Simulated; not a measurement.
# VN2H3F2 at 3 levels of theory: results, times and hardware

VN2H3F2 (SMILES [NH]=[V]([NH2])([F])[F]) has 8 atoms, and is taken here as neutral and with spin multiplicity 3, which need not be its ground state. A run at the PBE0/def2-TZVPD level (229 basis functions) finished in 61 s, on 2 threads of an Arm Neoverse V2. Every run below took under five minutes.

Neighbour distances: V–F 1.65 to 1.77 Å, V–N 1.65 to 1.83 Å, N–H 1.02 Å. Single points, run with an electronic-structure code. Settings: unrestricted. Hardware for each run: 2 threads of an Arm Neoverse V2.

| Method | Basis | Energy (hartree) | Wall time | Notes |
| --- | --- | --- | --- | --- |
| r²SCAN-D4 | def2-SVP (102 functions) | −1254.54824 | 5.1 s | no search from other starts |
| HF | STO-3G (41 functions) | −1238.55871 | 2.4 s |  |

No cost ratio is given, since the runs differ in settings.

Another geometry was used too. Neighbour distances: V–F 1.73 Å, V–N 1.59 to 1.79 Å, N–H 1.01 to 1.02 Å. Single point, computed with an electronic-structure code. Settings: def2-TZVPD (229 functions); unrestricted. PBE0 took 61 s on 2 threads of an Arm Neoverse V2. Result: energy −1254.63114 hartree.

The PBE0/def2-TZVPD run was launched with `dft run input.yaml --threads 2 --pin off --max-ram 5220MiB --events-out events.jsonl --progress --plain --runs-dir runs`.

Each time is the wall time of a single run on a host shared with other jobs, which makes it rough. The program was a development build of December 2026, and later builds may differ in speed. Unless noted, its times include a search for a lower state from other starts. Results belong to these settings; their convergence is not shown here.
